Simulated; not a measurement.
# C20H18S4: results and run times by method

C20H18S4 has 42 atoms, and is taken here with a charge of −1 and with spin multiplicity 2. A run at the PBE0-D4/def2-TZVP level (876 basis functions) needed 12 s, on one NVIDIA H100 GPU and 2 threads of an AMD EPYC 7R13 (Zen 3).

Neighbour distances: C–S 1.72 to 1.75 Å, C–C 1.37 to 1.50 Å, C–H 1.09 to 1.10 Å. Single points, run with an electronic-structure code. Settings: def2-TZVP (876 functions); unrestricted; no search from other starts; density fitting. Each run used one NVIDIA H100 GPU and 2 threads of an AMD EPYC 7R13 (Zen 3).

| Method | Energy (hartree) | Wall time | Notes |
| --- | --- | --- | --- |
| PBE-D4 | −2364.50061 | 6.5 s | started from an earlier run |
| revPBE-D4 | −2365.79660 | 6.5 s | started from an earlier run |
| PBE0-D4 | −2364.68199 | 12 s |  |

No ratio to PBE-D4 is drawn for PBE0-D4, since the runs differ in settings. The highest filled level lies above zero in at least one run, where the extra charge is then held only by the finite basis.

The PBE0-D4 run was launched with `dft run in.yaml --threads 2 --pin off --events-out ev --progress --plain --max-ram 20480MiB --backend cuda --devices 0, --max-vram 18GiB`.

Times are wall-clock times, each measured once on a shared host, where other jobs can slow it. Other jobs may have used the GPU too. The times of the program are those of a development build of December 2026. Results belong to these settings; their convergence is not shown here.
